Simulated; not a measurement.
# C4H6BF2N: results and run times by method

C4H6BF2N (SMILES FB(F)CC1CC=N1) has 14 atoms, and is taken here as neutral and with spin multiplicity 1. A run at the CCSD(T)/def2-SVP level (142 basis functions) needed 36 s, on 4 threads of an Arm Neoverse V1. Every run below took under a minute.

Neighbour distances include: B–F 1.32 to 1.33 Å, C–N 1.29 to 1.50 Å, C–C 1.51 to 1.56 Å, B–C 1.56 Å. Single points, computed with an electronic-structure code. Each run used 4 threads of an Arm Neoverse V1.

| Method | Basis | Energy (hartree) | Correlation energy (hartree) | Wall time | Notes |
| --- | --- | --- | --- | --- | --- |
| MP2 | def2-TZVPP (332 functions) | −434.67722 | −1.44075 | 10 s | 8 frozen orbitals |
| CCSD(T) | def2-SVP (142 functions) | −433.95745 | −1.23350 | 36 s | 8 frozen orbitals |

No cost ratio is given, since the runs differ in settings.

Another geometry was used too. Neighbour distances include: B–F 1.32 Å, C–N 1.28 to 1.48 Å, C–C 1.49 to 1.55 Å, B–C 1.58 Å. Single point, computed with an electronic-structure code. Settings: def2-SVP (142 functions); no search from other starts. r²SCAN-D4 took 2.0 s on 4 threads of an Arm Neoverse V1. Result: energy −434.84707 hartree.

The CCSD(T)/def2-SVP run was launched with `dft run input.yaml --threads 4 --pin off --max-ram 7830MiB --events-out events.jsonl --progress --plain --runs-dir runs`.

Times are wall-clock times, each measured once on a host shared with other jobs, which makes it rough. The times of the program are those of a development build of December 2026. Unless noted, its times include a search for a lower state from other starts. Results belong to these settings; their convergence is not shown here.
